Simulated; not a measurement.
# IrF4 at 5 levels of theory: results, times and hardware

IrF4 (SMILES [F][Ir]([F])([F])[F]) has 5 atoms, and is taken here as neutral and with spin multiplicity 4, which need not be its ground state. A geometry optimisation at the B3LYP-D4/def2-TZVPP level (180 basis functions) finished in 9.5 s, on 4 threads of an Intel Xeon 6975P-C (Granite Rapids).

Neighbour distances at the start: Ir–F 1.86 Å. Geometry optimisations, run with an electronic-structure code. Settings: unrestricted; core potential.
- LDA (def2-SVP, 88 functions): 7.8 s on 2 threads of an Intel Xeon 6975P-C (Granite Rapids); energy −500.74400 hartree
- r²SCAN-D4 (def2-TZVPP, 180 functions): 12 s on 4 threads of an Intel Xeon 6975P-C (Granite Rapids); energy −503.83009 hartree
- HF (def2-SVP, 88 functions): 14 s on 2 threads of an Intel Xeon 6975P-C (Granite Rapids); energy −500.85226 hartree
- B3LYP-D4 (def2-TZVPP, 180 functions): 9.5 s on 4 threads of an Intel Xeon 6975P-C (Granite Rapids); energy −503.95686 hartree
- PBE0-D4 (def2-TZVPP, 180 functions): 19 s on 4 threads of an Intel Xeon Platinum 8259CL (Cascade Lake); energy −503.52676 hartree

No ratio to LDA/def2-SVP is drawn for r²SCAN-D4/def2-TZVPP, B3LYP-D4/def2-TZVPP or PBE0-D4/def2-TZVPP, since the runs differ in hardware and settings.

The B3LYP-D4/def2-TZVPP run was launched with `dft run input.yaml --threads 4 --pin off --max-ram 10240MiB --backend cpu --events-out ev --progress --plain --runs-dir out`.

Each time is the wall time of a single run on a shared host, where other jobs can slow it. The times of the program are those of a development build of December 2026. Unless noted, its times include a search for a lower state from other starts. Results belong to these settings; their convergence is not shown here.
